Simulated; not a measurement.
# What PBEsol and HSE06 cost for WGa47O72

The system is a supercell of composition WGa47O72. A run at the HSE06 level (120 atoms, 1×1×1 shifted k mesh) took 2.0 min, on one NVIDIA GB200 GPU and 8 threads of an Arm Neoverse V2. Every run below took under five minutes.

Cell: 120 atoms, edges of 12.277, 9.142 and 11.621 Å, angles of 90°, 103.7° and 90°, 10.56 Å³ per atom. Single point with forces, populations and analysis of states, run with an electronic-structure code. Settings: plane waves to 420 eV with PAW; a 1×1×1 shifted k mesh; spin-polarised; symmetry off; total moment held. HSE06 took 2.0 min on one NVIDIA GB200 GPU and 8 threads of an Arm Neoverse V2. Result: gap 0.05 eV, largest force 0.416 eV/Å, net moment 1.00 μB.

At one k point in this cell, the results of HSE06 may be off.

Starting cell: 120 atoms, edges of 12.277, 9.142 and 11.621 Å, angles of 90°, 103.7° and 90°, 10.56 Å³ per atom. Its atoms' positions may differ from those above. Relaxation of the atoms, run with an electronic-structure code. Further output: populations. Settings: plane waves to 420 eV with PAW; a 1×1×1 shifted k mesh; spin-polarised; symmetry off. PBEsol took 17 s on one NVIDIA GB200 GPU and 8 threads of an Arm Neoverse V2. Result: gap 0.03 eV, net moment 2.69 μB.

The HSE06 run was launched with `dft run in.yaml --threads 8 --pin off --max-ram 118750MiB --runs-dir r --events-out ev --progress --plain --backend cuda --devices 0, --max-vram 170GiB`.

Each time is the wall time of a single run on a host shared with other jobs, which makes it rough. Other jobs may have used the GPU too. The program was a development build of December 2026, and later builds may differ in speed. With spin, its times can include a search for a lower state. Gaps lie between the cell's highest filled and lowest empty level on the k mesh. Results belong to these settings; their convergence is not shown here.
